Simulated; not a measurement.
What r²SCAN and CCSD(T) cost for MgSiPH4F

MgSiPH4F has 8 atoms, and is taken here as neutral and with spin multiplicity 1. A run at the CCSD(T)/def2-TZVP level (161 basis functions) took 44 s, on 2 threads of an Arm Neoverse V1. Every run below took under a minute.

Neighbour distances include: Si–P 2.19 Å, Mg–P 2.59 Å, Mg–Si 2.93 Å, Si–F 1.75 Å. Single points, run with an electronic-structure code. Hardware for each run: 2 threads of an Arm Neoverse V1.

Method   Basis                       Energy (hartree)  Correlation energy (hartree)  HOMO–LUMO gap (eV)  Dipole (D)  Wall time  Notes
PBE0     def2-TZVPD (197 functions)  −932.86040        –                             5.91                1.76        6.9 s      also forces
CCSD(T)  def2-TZVP (161 functions)   −931.98261        −0.79074                      –                   –           44 s       12 frozen orbitals

No ratio is drawn from the two times, since the runs differ in settings.

Another geometry was used too. Neighbour distances include: Si–P 2.14 Å, Mg–P 2.61 Å, Mg–Si 2.88 Å, Si–F 2.04 Å. Single point, run with an electronic-structure code. Settings: def2-SVP (88 functions); no search from other starts. r²SCAN-D4 took 1.8 s on 2 threads of an Arm Neoverse V1. Result: energy −932.75986 hartree.

The CCSD(T)/def2-TZVP run was launched with:
    dft run input.yaml --threads 2 --pin off --max-ram 4350MiB --events-out events.jsonl --progress --plain --runs-dir runs

Each time is the wall time of a single run on a host shared with other jobs, which makes it rough. The program was a development build of December 2026, and later builds may differ in speed. Unless noted, its times include a search for a lower state from other starts. Results belong to these settings; their convergence is not shown here.
